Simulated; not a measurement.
# What r²SCAN and PBE0 cost for BSi2H6

BSi2H6 (SMILES [BH2-]1[SiH2][SiH2]1) has 9 atoms, and is taken here with a charge of −1 and with spin multiplicity 3, which need not be its ground state. A run at the PBE0/def2-TZVPD level (177 basis functions) needed 17 s, on 2 threads of an Intel Xeon 6975P-C (Granite Rapids). Every run below took under a minute.

Neighbour distances: Si–Si 2.32 Å, B–Si 2.04 Å, Si–H 1.51 Å, B–H 1.22 Å. Single point, run with an electronic-structure code. Settings: def2-TZVPD (177 functions); unrestricted. PBE0 took 17 s on 2 threads of an Intel Xeon 6975P-C (Granite Rapids). Result: energy −607.06161 hartree.

Another geometry was used too. Neighbour distances: Si–Si 2.29 Å, B–Si 1.99 Å, Si–H 1.49 Å, B–H 1.20 to 1.21 Å. Single point, computed with an electronic-structure code. Settings: def2-SVPD (116 functions); unrestricted; no search from other starts. r²SCAN-D4 took 3.3 s on 2 threads of an Intel Xeon 6975P-C (Granite Rapids). Result: energy −607.04105 hartree.

The highest filled level lies above zero in at least one run, where the extra charge is then held only by the finite basis.

The PBE0/def2-TZVPD run was launched with `dft run input.yaml --threads 2 --pin off --max-ram 4350MiB --events-out events.jsonl --progress --plain --runs-dir runs`.

Each time is the wall time of a single run on a shared host, where other jobs can slow it. The program was a development build of December 2026, and later builds may differ in speed. Unless noted, its times include a search for a lower state from other starts. Results belong to these settings; their convergence is not shown here.
